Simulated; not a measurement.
# What BLYP and LC-ωPBE cost for CH3BClF

CH3BClF has 7 atoms, and is taken here as neutral and with spin multiplicity 3, which need not be its ground state. A run at the LC-ωPBE/6-31G* level (66 basis functions) finished in 5.0 s, on 2 threads of an Arm Neoverse V1. Every run below took under ten seconds.

Neighbour distances include: C–Cl 1.87 Å, B–Cl 2.15 Å, C–F 1.34 Å, B–C 1.55 Å. Single points, computed with an electronic-structure code. Settings: unrestricted. Each run used 2 threads of an Arm Neoverse V1.

| Method | Basis | Energy (hartree) | Dipole (D) | Wall time | Notes |
| --- | --- | --- | --- | --- | --- |
| BLYP | def2-mTZVP (88 functions) | −625.94675 | 1.58 | 4.1 s | density fitting; scalar-relativistic; also forces |
| LC-ωPBE | 6-31G* (66 functions) | −624.29559 | – | 5.0 s |  |

No ratio is drawn from the two times, since the runs differ in settings.

The LC-ωPBE/6-31G* run was launched with `dft run in.yaml --threads 2 --pin off --events-out ev --progress --plain --max-ram 4352MiB`.

Each time is the wall time of a single run on a host shared with other jobs, which makes it rough. The program was a development build of December 2026, and later builds may differ in speed. Unless noted, its times include a search for a lower state from other starts. The results hold for the settings shown, and need not be converged.
